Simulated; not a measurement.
# Timings for Pt36F: LDA, r²SCAN and more

The system is a supercell of composition Pt36F. A run at the r²SCAN level (37 atoms, 2×2×2 k mesh) needed 7.8 s, on one NVIDIA H100 GPU and 2 threads of an AMD EPYC 7R13 (Zen 3). Every run below took under ten seconds.

Cell: 37 atoms, edges of 8.421, 8.421 and 11.228 Å, angles of 60°, 15.21 Å³ per atom. Single points with forces, computed with an electronic-structure code. Settings: a 2×2×2 k mesh; no spin polarisation. Each one ran with one NVIDIA H100 GPU and 2 threads of an AMD EPYC 7R13 (Zen 3).

| Method | Basis | Gap (eV) | Largest force (eV/Å) | Wall time |
| --- | --- | --- | --- | --- |
| LDA | PAW (an earlier set), 420 eV | none | 0.102 | 4.3 s |
| PBEsol | PAW (an earlier set), 420 eV | none | 0.062 | 6.0 s |
| r²SCAN | PAW (an earlier set), 500 eV | none | 0.157 | 7.8 s |

No ratio to LDA is drawn for r²SCAN, since the runs differ in settings.

Times are wall-clock times, each measured once on a shared host, where other jobs can slow it. Other jobs may have used the GPU too. The program was a development build of December 2026, and later builds may differ in speed. The 2×2×2 mesh is coarse, and a denser one would cost more. The results hold for the settings shown, and need not be converged.
